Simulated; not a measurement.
Timings for Na4H5: PBE, CCSD(T) and more

Na4H5 has 9 atoms, and is taken here with a charge of −1 and with spin multiplicity 1. A run at the CCSD(T)/def2-TZVPD level (185 basis functions) needed 2.3 min, on 4 threads of an Intel Xeon at 2.5 GHz, building on an earlier run. Every run below took under five minutes.

Neighbour distances: Na–Na 3.12 to 3.13 Å, Na–H 2.19 to 2.35 Å. Single points, computed with an electronic-structure code. Settings: def2-TZVPD (185 functions); no search from other starts; started from an earlier run. Each run used 4 threads of an Intel Xeon at 2.5 GHz.

Method      Energy (hartree)  Correlation energy (hartree)  HOMO–LUMO gap (eV)  Wall time  Notes
LDA         −648.71483        –                             2.77                3.0 s
PBE-D4      −651.70220        –                             2.74                5.5 s
r²SCAN-D4   −652.05009        –                             3.34                7.0 s
PBE0-D4     −651.76373        –                             3.98                7.0 s
r²SCAN0-D4  −652.02026        –                             4.36                9.5 s
ωB97X-V     −652.04101        –                             6.70                16 s
PBE-QIDH    −651.60152        –                             –                   10 s       4 frozen orbitals
RPA@PBE     −651.54762        −1.28623                      –                   9.1 s      4 frozen orbitals
CCSD(T)     −651.14633        −0.85467                      –                   2.3 min    4 frozen orbitals

No ratio to PBE-D4 is drawn for the higher levels, because of a start from an earlier run.

The CCSD(T) run was launched with:
    dft run in.yaml --threads 4 --pin off --events-out ev --progress --plain --max-ram 3916MiB

Times are wall-clock times, each measured once on a host shared with other jobs, which makes it rough. The times of the program are those of a development build of December 2026. The results hold for the settings shown, and need not be converged.
